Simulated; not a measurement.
# How long does MP2 take for GaH2OCl?

GaH2OCl has 5 atoms, and is taken here with a charge of −1 and with spin multiplicity 2. A run at the MP2/def2-TZVPP level (149 basis functions) needed 6.0 s, on 1 thread of an Arm Neoverse V2. Every run below took under a minute.

Neighbour distances: Ga–Cl 2.36 Å, Ga–O 1.88 Å, Ga–H 1.64 Å, O–H 0.97 Å. Single points, computed with an electronic-structure code. Settings: def2-TZVPP (149 functions); unrestricted. Each run used 1 thread of an Arm Neoverse V2.

| Method | Energy (hartree) | Correlation energy (hartree) | Wall time | Notes |
| --- | --- | --- | --- | --- |
| PBE | −2461.07462 | – | 5.4 s |  |
| HF | −2458.92134 | – | 5.1 s |  |
| B3LYP | −2461.70612 | – | 8.7 s |  |
| ωB97M-V | −2461.48210 | – | 29 s |  |
| MP2 | −2459.58595 | −0.66458 | 6.0 s | 15 frozen orbitals |

No ratio to PBE is drawn for B3LYP, ωB97M-V or MP2, because of searches for a lower state.

The MP2 run was launched with `dft run job.yaml --threads 1 --pin off --max-ram 3480MiB --events-out events.jsonl --progress --plain --runs-dir runs`.

Each time is the wall time of a single run on a shared host, where other jobs can slow it. The times of the program are those of a development build of December 2026. Unless noted, its times include a search for a lower state from other starts. Results belong to these settings; their convergence is not shown here.
